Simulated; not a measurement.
C2H3Cl3Sn at 3 levels of theory: results, times and hardware

C2H3Cl3Sn has 9 atoms, and is taken here as neutral and with spin multiplicity 1. A run at the CCSD(T)/def2-SVP level (123 basis functions) finished in 29 s, on 2 threads of an Arm Neoverse V1. Every run below took under a minute.

Neighbour distances: Sn–Cl 2.40 to 2.99 Å, C–Cl 1.75 Å, C–C 1.32 Å, C–H 1.09 Å. Single points, computed with an electronic-structure code. Settings: core potential. Each one ran with 2 threads of an Arm Neoverse V1.

Method   Basis                       Energy (hartree)  Correlation energy (hartree)  Wall time  Notes
MP2      def2-TZVPP (280 functions)  −1670.69561       −1.20369                      16 s       21 frozen orbitals
CCSD(T)  def2-SVP (123 functions)    −1669.76879       −0.84498                      29 s       21 frozen orbitals

No ratio is drawn from the two times, since the runs differ in settings.

Another geometry was used too. Neighbour distances: Sn–Cl 2.41 to 2.85 Å, C–Cl 1.72 Å, C–C 1.31 Å, C–H 1.08 Å. Single point, run with an electronic-structure code. Settings: def2-SVP (123 functions); no search from other starts; core potential. r²SCAN-D4 took 2.8 s on 2 threads of an Arm Neoverse V1. Result: energy −1672.46114 hartree, HOMO–LUMO gap 4.04 eV.

The CCSD(T)/def2-SVP run was launched with:
    dft run input.yaml --threads 2 --pin off --max-ram 5220MiB --events-out events.jsonl --progress --plain --runs-dir runs

Each time is the wall time of a single run on a host shared with other jobs, which makes it rough. The program was a development build of December 2026, and later builds may differ in speed. Unless noted, its times include a search for a lower state from other starts. Results belong to these settings; their convergence is not shown here.
